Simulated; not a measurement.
# How long does CCSD(T) take for Si3Cl4?

Si3Cl4 has 7 atoms, and is taken here with a charge of +1 and with spin multiplicity 2. A run at the CCSD(T)/def2-SVP level (126 basis functions) finished in 30 s, on 4 threads of an Arm Neoverse V1, building on an earlier run. Every run below took under a minute.

Neighbour distances: Si–Cl 2.06 to 2.08 Å, Si–Si 2.14 to 2.29 Å. Single points, computed with an electronic-structure code. Settings: unrestricted; no search from other starts. Each run used 4 threads of an Arm Neoverse V1.
- PBE-D4 (def2-TZVP, 259 functions; started from an earlier run): 6.5 s; energy −2708.05307 hartree
- PBE0-D4 (def2-TZVP, 259 functions): 18 s; energy −2708.26158 hartree
- CCSD(T) (def2-SVP, 126 functions; 35 frozen orbitals; started from an earlier run): 30 s; energy −2704.63513 hartree, correlation energy −0.86213 hartree

No ratio to PBE-D4/def2-TZVP is drawn for PBE0-D4/def2-TZVP or CCSD(T)/def2-SVP, since the runs differ in settings.

The CCSD(T)/def2-SVP run was launched with `dft run in.yaml --threads 4 --pin off --events-out ev --progress --plain --max-ram 4787MiB`.

Each time is the wall time of a single run on a shared host, where other jobs can slow it. The program was a development build of December 2026, and later builds may differ in speed. The results hold for the settings shown, and need not be converged.
